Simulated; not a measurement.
# Al2BH5O at 6 levels of theory: results, times and hardware

Al2BH5O has 9 atoms, and is taken here as neutral and with spin multiplicity 1. A run at the CCSD(T)/def2-TZVPP level (216 basis functions) took 81 s, on 2 threads of an Arm Neoverse V1. Every run below took under five minutes.

Neighbour distances include: Al–Al 2.45 Å, Al–O 2.02 Å, Al–B 1.97 to 2.04 Å, Al–H 1.59 to 1.81 Å. Single points, computed with an electronic-structure code. Settings: def2-TZVPP (216 functions). Hardware for each run: 2 threads of an Arm Neoverse V1.

| Method | Energy (hartree) | Correlation energy (hartree) | HOMO–LUMO gap (eV) | Wall time | Notes |
| --- | --- | --- | --- | --- | --- |
| PBE-D4 | −587.53148 | – | – | 3.5 s |  |
| r²SCAN-D4 | −587.81476 | – | – | 6.5 s |  |
| B3LYP-D4 | −587.98130 | – | – | 3.9 s |  |
| PBE0-D4 | −587.57906 | – | 2.91 | 4.4 s |  |
| ωB97M-V | −587.83446 | – | – | 15 s |  |
| CCSD(T) | −586.84749 | −0.60005 | – | 81 s | 12 frozen orbitals |

With matching settings and hardware, r²SCAN-D4 took about 1.9 times as long as PBE-D4, ωB97M-V about 4.1 times and CCSD(T) about 23 times.

The CCSD(T) run was launched with `dft run in.yaml --threads 2 --pin off --events-out ev --progress --plain --max-ram 4352MiB`.

Each time is the wall time of a single run on a shared host, where other jobs can slow it. The program was a development build of December 2026, and later builds may differ in speed. Unless noted, its times include a search for a lower state from other starts. Results belong to these settings; their convergence is not shown here.
